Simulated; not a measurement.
What r²SCAN and CCSD(T) cost for C6H4F

C6H4F (SMILES C#CC[c+]1cc1F) has 11 atoms, and is taken here with a charge of +1 and with spin multiplicity 1. A run at the CCSD(T)/def2-SVP level (118 basis functions) finished in 22 s, on 2 threads of an Intel Xeon at 2.7 GHz. Every run below took under a minute.

Neighbour distances: C–F 1.27 Å, C–C 1.21 to 1.48 Å, C–H 1.08 to 1.11 Å. Single points, computed with an electronic-structure code. Each run used 2 threads of an Intel Xeon at 2.7 GHz.

Method   Basis                       Energy (hartree)  Correlation energy (hartree)  Wall time  Notes
MP2      def2-TZVPP (273 functions)  −329.81203        −1.12474                      11 s       7 frozen orbitals
CCSD(T)  def2-SVP (118 functions)    −329.29459        −0.99181                      22 s       7 frozen orbitals

No ratio is drawn from the two times, since the runs differ in settings.

Another geometry was used too. Neighbour distances: C–F 1.27 Å, C–C 1.20 to 1.45 Å, C–H 1.05 to 1.10 Å. Single point, computed with an electronic-structure code. Settings: def2-SVP (118 functions); no search from other starts. r²SCAN-D4 took 2.4 s on 2 threads of an Intel Xeon at 2.7 GHz. Result: energy −329.99406 hartree.

The CCSD(T)/def2-SVP run was launched with:
    dft run input.yaml --threads 2 --pin off --max-ram 4350MiB --events-out events.jsonl --progress --plain --runs-dir runs

Each time is the wall time of a single run on a shared host, where other jobs can slow it. The program was a development build of December 2026, and later builds may differ in speed. Unless noted, its times include a search for a lower state from other starts. The results hold for the settings shown, and need not be converged.
